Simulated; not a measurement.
# The cost of calculations on Mg5S4I2

Mg5S4I2 has 11 atoms, and is taken here with a charge of −1 and with spin multiplicity 2. A run at the PBE0-D4/def2-TZVP level (408 basis functions) took 11 s, on one NVIDIA H100 GPU and 2 threads of an AMD EPYC 7R13 (Zen 3).

Neighbour distances: Mg–I 2.71 to 2.94 Å, Mg–S 2.32 to 2.52 Å, Mg–Mg 3.02 to 3.29 Å. Single points, computed with an electronic-structure code. Settings: def2-TZVP (408 functions); unrestricted; no search from other starts; density fitting; core potential. Each run used one NVIDIA H100 GPU and 2 threads of an AMD EPYC 7R13 (Zen 3).

| Method | Energy (hartree) | Wall time | Notes |
| --- | --- | --- | --- |
| PBE-D4 | −3188.03265 | 8.0 s | started from an earlier run |
| PBE0-D4 | −3188.30880 | 11 s |  |
| ωB97X-V | −3188.87828 | 11 s | started from an earlier run |

No ratio to PBE-D4 is drawn for PBE0-D4 or ωB97X-V, because of different settings or a start from an earlier run. The highest filled level lies above zero in at least one run, where the extra charge is then held only by the finite basis.

The PBE0-D4 run was launched with `dft run in.yaml --threads 2 --pin off --events-out ev --progress --plain --max-ram 32768MiB --backend cuda --devices 0, --max-vram 18GiB`.

Each time is the wall time of a single run on a shared host, where other jobs can slow it. Other jobs may have used the GPU too. The times of the program are those of a development build of December 2026. Results belong to these settings; their convergence is not shown here.
